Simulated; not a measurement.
How long does CCSD(T) take for CH4Cl2O2Sn?

CH4Cl2O2Sn (SMILES C[O][Sn]([OH])([Cl])[Cl]) has 10 atoms, and is taken here as neutral and with spin multiplicity 1. A run at the CCSD(T)/def2-TZVPP level (283 basis functions) took 13 s, on one NVIDIA H100 GPU and 2 threads of an AMD EPYC 7R13 (Zen 3). Every run below took under a minute.

Neighbour distances include: Sn–Cl 2.30 Å, Sn–O 1.93 to 1.94 Å, C–O 1.42 Å, O–H 0.96 Å. Single points, run with an electronic-structure code. Settings: core potential. Hardware for each run: one NVIDIA H100 GPU and 2 threads of an AMD EPYC 7R13 (Zen 3).

Method     Basis                       Energy (hartree)  Correlation energy (hartree)  HOMO–LUMO gap (eV)  Dipole (D)  Wall time  Notes
PBE-D4     def2-TZVPP (283 functions)  −1325.31039       –                             3.69                2.15        8.0 s      also forces
r²SCAN-D4  def2-TZVPP (283 functions)  −1325.82062       –                             4.26                2.20        9.0 s      also forces
B3LYP-D4   def2-TZVPP (283 functions)  −1326.00916       –                             5.69                2.17        6.5 s      also forces
PBE0-D4    def2-TZVPP (283 functions)  −1325.39406       –                             6.26                –           5.5 s
ωB97X-V    def2-TZVPP (283 functions)  −1325.67633       –                             10.93               –           7.5 s
B2PLYP     def2-TZVPP (283 functions)  −1325.29283       –                             –                   –           9.0 s      17 frozen orbitals
MP2        def2-QZVPP (513 functions)  −1324.19198       −1.64917                      –                   –           7.0 s      17 frozen orbitals
CCSD(T)    def2-TZVPP (283 functions)  −1323.93566       −1.43130                      –                   –           13 s       17 frozen orbitals

No ratio to PBE-D4/def2-TZVPP is drawn for the higher levels, because of different settings or a GPU on a shared host.

The CCSD(T)/def2-TZVPP run was launched with:
    dft run in.yaml --threads 2 --pin off --events-out ev --progress --plain --max-ram 32768MiB --backend cuda --devices 0, --max-vram 18GiB

Times are wall-clock times, each measured once on a shared host, where other jobs can slow it. Other jobs may have used the GPU too. The program was a development build of December 2026, and later builds may differ in speed. Unless noted, its times include a search for a lower state from other starts. Results belong to these settings; their convergence is not shown here.
